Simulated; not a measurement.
# How long does CCSD(T) take for CH4F4OSi?

CH4F4OSi (SMILES FC(F)(F)F.O[SiH3]) has 11 atoms, and is taken here as neutral and with spin multiplicity 1. A run at the CCSD(T)/def2-TZVPPD level (353 basis functions) finished in 31 s, on one NVIDIA H100 GPU and 2 threads of an AMD EPYC 7R13 (Zen 3). Every run below took under a minute.

Neighbour distances: Si–O 1.65 Å, C–F 1.31 to 1.33 Å, Si–H 1.48 to 1.49 Å, O–H 0.96 Å. No bond of normal length joins SiH4O and CF4, which come within 2.39 Å. Single points, run with an electronic-structure code.

| Method | Basis | Energy (hartree) | Correlation energy (hartree) | Wall time | Hardware | Notes |
| --- | --- | --- | --- | --- | --- | --- |
| BLYP-D4 | def2-TZVPPD (353 functions) | −804.84291 | – | 3.9 s | 1 × NVIDIA H100 + 2 threads, AMD EPYC 7R13 (Zen 3) |  |
| PBE-D4 | def2-TZVPPD (353 functions) | −804.24217 | – | 4.0 s | 1 × NVIDIA H100 + 2 threads, AMD EPYC 7R13 (Zen 3) |  |
| B97M-V | def2-TZVPPD (353 functions) | −804.65135 | – | 6.5 s | 1 × NVIDIA H100 + 2 threads, AMD EPYC 7R13 (Zen 3) |  |
| r²SCAN-D4 | def2-TZVPPD (353 functions) | −804.64958 | – | 4.4 s | 1 × NVIDIA H100 + 2 threads, AMD EPYC 7R13 (Zen 3) |  |
| HF | STO-3G (43 functions) | −791.33160 | – | 0.46 s | 2 threads, AMD EPYC 7R13 (Zen 3) |  |
| B3LYP-D4 | def2-TZVPPD (353 functions) | −804.92579 | – | 4.8 s | 1 × NVIDIA H100 + 2 threads, AMD EPYC 7R13 (Zen 3) |  |
| HSE06-D4 | def2-TZVPPD (353 functions) | −804.24352 | – | 4.8 s | 1 × NVIDIA H100 + 2 threads, AMD EPYC 7R13 (Zen 3) |  |
| ωB97M-V | def2-TZVPPD (353 functions) | −804.74089 | – | 9.5 s | 1 × NVIDIA H100 + 2 threads, AMD EPYC 7R13 (Zen 3) |  |
| B2PLYP | def2-TZVPPD (353 functions) | −804.48586 | – | 8.0 s | 1 × NVIDIA H100 + 2 threads, AMD EPYC 7R13 (Zen 3) | 11 frozen orbitals |
| MP2 | def2-QZVPPD (601 functions) | −803.74260 | −1.66047 | 9.5 s | 1 × NVIDIA H100 + 2 threads, AMD EPYC 7R13 (Zen 3) | 11 frozen orbitals |
| CCSD(T) | def2-TZVPPD (353 functions) | −803.65787 | −1.60611 | 31 s | 1 × NVIDIA H100 + 2 threads, AMD EPYC 7R13 (Zen 3) | 11 frozen orbitals |

No ratio to PBE-D4/def2-TZVPPD is drawn for the higher levels, because of different settings or a GPU on a shared host.

The CCSD(T)/def2-TZVPPD run was launched with `dft run in.yaml --threads 2 --pin off --events-out ev --progress --plain --max-ram 22528MiB --backend cuda --devices 0, --max-vram 18GiB`.

Each time is the wall time of a single run on a host shared with other jobs, which makes it rough. Other jobs may have used the GPU too. The program was a development build of December 2026, and later builds may differ in speed. Unless noted, its times include a search for a lower state from other starts. The results hold for the settings shown, and need not be converged.
